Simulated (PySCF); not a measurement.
# What CAM-B3LYP and PBE0 cost for C2H6O2

C2H6O2 (SMILES C#C.O.O) has 10 atoms, and is taken here as neutral and with spin multiplicity 1. An NMR calculation at the PBE0/pcSseg-2 level (228 basis functions) finished in 17 s in PySCF, on 1 thread of an Arm Neoverse V2. Every run below took under a minute.

Neighbour distances: C–C 1.21 Å, O–H 0.96 to 0.97 Å, C–H 1.07 to 1.08 Å. No bond of normal length joins C2H2, H2O and H2O, which come within 1.87 Å. TDDFT calculation with polarisability, run with PySCF 2.14.0 (with in-house routines). Settings: def2-SVPD (134 functions); density fitting. CAM-B3LYP (6 singlets and 2 triplets) took 8.7 s on 1 thread of an Arm Neoverse V2. Result: lowest singlet excitation 6.59 eV, HOMO–LUMO gap 10.85 eV.

The geometry is the same as above. NMR calculation with field gradients, computed with PySCF 2.14.0 (with in-house routines). Settings: pcSseg-2 (228 functions); density fitting. PBE0 took 17 s on 1 thread of an Arm Neoverse V2. Result: mean C shielding 103.1 ppm, mean H shielding 28.89 ppm, HOMO–LUMO gap 8.87 eV.

Times are wall-clock times, each measured once on a shared host, where other jobs can slow it. Results belong to these settings; their convergence is not shown here.
